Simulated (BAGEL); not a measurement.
# How long does B3LYP take for C4H7?

C4H7 has 11 atoms, and is taken here with a charge of +1 and with spin multiplicity 1. A run at the B3LYP/6-31G* level (70 basis functions) finished in 9.0 s in BAGEL, on 1 thread of an Intel Xeon 6975P-C (Granite Rapids). Every run below took under ten seconds.

Neighbour distances: C–C 1.29 to 1.52 Å, C–H 1.07 to 1.09 Å. Single points, computed with BAGEL 1.2.2. Settings: 6-31G* (70 functions); density fitting with qzvpp-jkfit. Each one ran with 1 thread of an Intel Xeon 6975P-C (Granite Rapids).
- HF: 1.2 s; energy −155.14492 hartree, HOMO–LUMO gap 11.46 eV
- B3LYP: 9.0 s; energy −156.21095 hartree, HOMO–LUMO gap 3.41 eV
- PBE0: 8.1 s; energy −156.00601 hartree, HOMO–LUMO gap 3.86 eV

No ratio to HF is drawn for B3LYP or PBE0, because of a very short run.

The B3LYP run was launched with `BAGEL_NUM_THREADS=1 BAGEL calc.json > calc.out`.

Each time is the wall time of a single run on a shared host, where other jobs can slow it. Results belong to these settings; their convergence is not shown here.
